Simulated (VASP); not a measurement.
# Timings for YZn: LDA, r²SCAN and more

The system is a crystal of composition YZn. A relaxation of cell and atoms at the r²SCAN level (2 atoms, 7×7×7 k mesh) took 1.9 min in VASP, with 1 MPI rank on an Intel Xeon 6975P-C (Granite Rapids).

Starting cell: 2 atoms, space group Fm-3m, edges of 4.190 Å, angles of 60°, 26.01 Å³ per atom. Relaxations of cell and atoms, computed with VASP 6.6.1. Settings: no spin polarisation.
- LDA (plane waves to 500 eV with PAW (Y_sv, Zn); 10×10×10 mesh): 38 s with 1 MPI rank on an Intel Xeon 6975P-C (Granite Rapids); relaxed volume 23.90 Å³/atom, no gap
- PBEsol (plane waves to 500 eV with PAW (Y_sv, Zn); 10×10×10 mesh): 49 s with 1 MPI rank on an Intel Xeon 6975P-C (Granite Rapids); relaxed volume 24.76 Å³/atom, no gap
- r²SCAN (plane waves to 600 eV with PAW (Y_sv, Zn); 7×7×7 mesh): 1.9 min with 1 MPI rank on an Intel Xeon 6975P-C (Granite Rapids); relaxed volume 25.62 Å³/atom, no gap
- r²SCAN (plane waves to 550 eV with PAW (Y_sv, Zn); 8×8×8 mesh): 2.9 min with 1 MPI rank on an Intel Xeon Platinum 8559C (Emerald Rapids); relaxed volume 25.60 Å³/atom, no gap

No ratio to LDA is drawn for r²SCAN (7×7×7 mesh) or r²SCAN (8×8×8 mesh), since the runs differ in hardware or settings. The time of r²SCAN (7×7×7 mesh) includes a first step with PBE, which took 9.9 s. The time of r²SCAN (8×8×8 mesh) includes a first relaxation with PBE, which took 22 s.

Each step of the r²SCAN (7×7×7 mesh) run was launched with `mpirun -np 1 vasp_std > vasp.out`.

Times are wall-clock times, each measured once on a host shared with other jobs, which makes it rough. Results belong to these settings; their convergence is not shown here.
